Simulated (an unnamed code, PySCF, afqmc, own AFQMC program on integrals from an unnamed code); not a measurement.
# Timings for SiHF2: PBE, CCSDT(Q) and more

SiHF2 (SMILES F[SiH]F) has 4 atoms, and is taken here as neutral and with spin multiplicity 2. A run at the CCSDT(Q)/cc-pVDZ level (51 basis functions) took 17 s in the unnamed code, on one NVIDIA H100 GPU and 1 thread of an AMD EPYC 7R13 (Zen 3).

Neighbour distances: Si–F 1.61 Å, Si–H 1.44 Å. Single points, computed with the unnamed code. Settings: STO-3G (20 functions); unrestricted. Hardware for each run: 1 thread of an Intel Xeon 6975P-C (Granite Rapids).

| Method | Energy (hartree) | Correlation energy (hartree) | Wall time | Notes |
| --- | --- | --- | --- | --- |
| PBE | −483.13081 | – | 0.89 s |  |
| revPBE | −483.36703 | – | 1.5 s |  |
| r²SCAN | −483.41881 | – | 2.2 s |  |
| HF | −482.23845 | – | 0.12 s |  |
| B3LYP | −483.47271 | – | 1.4 s |  |
| r²SCAN0 | −483.41289 | – | 2.3 s |  |
| ωB97M-V | −483.51825 | – | 11 s |  |
| B2PLYP | −483.12595 | – | 1.2 s | 7 frozen orbitals |
| MP2 | −482.29730 | −0.05885 | 0.12 s | 7 frozen orbitals |
| RPA@PBE | −482.36921 | −0.17779 | 1.1 s | 7 frozen orbitals |
| CCSD(T) | −482.31858 | −0.08012 | 0.22 s | 7 frozen orbitals |
| CCSDT | −482.31948 | −0.08102 | 0.58 s | 7 frozen orbitals |
| CCSDT(Q) | −482.31971 | −0.08125 | 0.79 s | 7 frozen orbitals |
| CCSDTQ | −482.31961 | −0.08115 | 93 s | 7 frozen orbitals |
| full CI | −482.31958 | – | 0.87 s | 7 frozen orbitals |

No ratio to PBE is drawn for the higher levels, because of different settings or searches for a lower state. CCSDTQ lies 1.03 millihartree below CCSD(T).

Another geometry was used too. Neighbour distances: Si–F 1.59 Å, Si–H 1.49 Å. Single point, computed with afqmc (an in-house AFQMC program). Settings: cc-pVDZ (51 functions); unrestricted; 19 correlated electrons; integrals made beforehand. AFQMC/CISD (phaseless, with the CISD trial state; statistical error 0.18 millihartree) result: energy −488.93369 hartree.

Neighbour distances: Si–F 1.61 Å, Si–H 1.44 Å. Single points, run with PySCF 2.14.0. Settings: STO-3G (20 functions); unrestricted. Each one ran with 1 thread of an Arm Neoverse V1.

| Method | Energy (hartree) | Correlation energy (hartree) | Dipole (D) | Notes |
| --- | --- | --- | --- | --- |
| PBE | −483.13081 | – | 0.56 |  |
| r²SCAN | −483.41881 | – | 0.80 |  |
| B3LYP | −483.47271 | – | 0.86 |  |
| B2PLYP | −483.12595 | – | – | 7 frozen orbitals |
| MP2 | −482.29730 | −0.05885 | – | 7 frozen orbitals |
| CISD | −482.31290 | −0.07445 | – | 7 frozen orbitals |
| CCSD(T) | −482.31858 | −0.08012 | – | 7 frozen orbitals |
| CCSDT | −482.31948 | −0.08102 | – | 7 frozen orbitals |

CCSDT lies 0.90 millihartree below CCSD(T).

Neighbour distances: Si–F 1.59 Å, Si–H 1.49 Å. Single points, run with the unnamed code. Settings: unrestricted.

| Method | Basis | Energy (hartree) | Correlation energy (hartree) | Wall time | Hardware | Notes |
| --- | --- | --- | --- | --- | --- | --- |
| PBE | cc-pVDZ (51 functions) | −489.48586 | – | 0.78 s | 1 thread, AMD EPYC 7R13 (Zen 3) |  |
| CCSD(T) | def2-TZVPP (118 functions) | −489.20822 | −0.62366 | 4.1 s | 1 × NVIDIA H100 + 1 thread, AMD EPYC 7R13 (Zen 3) | 7 frozen orbitals |
| CCSDT(Q) | cc-pVDZ (51 functions) | −488.93382 | −0.47351 | 17 s | 1 × NVIDIA H100 + 1 thread, AMD EPYC 7R13 (Zen 3) | 7 frozen orbitals |

No ratio to PBE/cc-pVDZ is drawn for CCSD(T)/def2-TZVPP or CCSDT(Q)/cc-pVDZ, since the runs differ in hardware or settings.

The CCSDT(Q)/cc-pVDZ run was launched with `dft run in.yaml --threads 1 --pin off --events-out ev --progress --plain --max-ram 16896MiB --backend cuda --devices 0, --max-vram 18GiB`.

Each time is the wall time of a single run on a host shared with other jobs, which makes it rough. Other jobs may have used the GPU too. The times of the unnamed code are those of a development build of December 2026. Unless noted, its times include a search for a lower state from other starts. The results hold for the settings shown, and need not be converged.
